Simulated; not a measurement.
# Zn6O7 at 2 levels of theory: results, times and hardware

Zn6O7 has 13 atoms, and is taken here with a charge of +1 and with spin multiplicity 2. A run at the PBE0-D4/def2-SVP level (284 basis functions) took 54 s, on 6 threads of an Arm Neoverse V1. Every run below took under a minute.

Neighbour distances: Zn–Zn 2.67 to 2.93 Å, Zn–O 1.82 to 2.19 Å, O–O 1.50 Å. Single points, computed with an electronic-structure code. Settings: def2-SVP (284 functions); unrestricted; no search from other starts. Each run used 6 threads of an Arm Neoverse V1.

| Method | Energy (hartree) | Wall time | Notes |
| --- | --- | --- | --- |
| PBE-D4 | −11198.75013 | 18 s | started from an earlier run |
| PBE0-D4 | −11198.84660 | 54 s |  |

No cost ratio is given, since the runs differ in settings.

The PBE0-D4 run was launched with `dft run in.yaml --threads 6 --pin off --events-out ev --progress --plain --max-ram 7833MiB`.

Each time is the wall time of a single run on a shared host, where other jobs can slow it. The times of the program are those of a development build of December 2026. The results hold for the settings shown, and need not be converged.
